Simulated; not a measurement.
# The cost of calculations on BN

The system is a periodic cell of composition BN. A run at the r²SCAN level (4 atoms, 10×10×4 k mesh) finished in 6.6 s, on 1 thread of an Arm Neoverse V2, building on an earlier run. Every run below took under ten seconds.

Cell: 4 atoms, edges of 2.512, 2.512 and 8.543 Å, angles of 90.3°, 90.3° and 120°, 11.67 Å³ per atom. Single points, computed with an electronic-structure code. Settings: a 10×10×4 k mesh; no spin polarisation; started from an earlier run. Hardware for each run: 1 thread of an Arm Neoverse V2.
- PBE (plane waves to 420 eV with PAW; also bands on a path): 8.3 s; gap 4.47 eV
- r²SCAN (plane waves to 500 eV with PAW; also analysis of states): 6.6 s; gap 4.72 eV

No ratio is drawn from the two times, since the runs differ in settings.

The r²SCAN run was launched with `dft run input.yaml --threads 1 --pin off --max-ram 2560MiB --backend cpu --events-out ev --progress --plain --runs-dir out`.

Each time is the wall time of a single run on a host shared with other jobs, which makes it rough. The program was a development build of December 2026, and later builds may differ in speed. Gaps are read on the k mesh, which can miss the band edges. The results hold for the settings shown, and need not be converged.
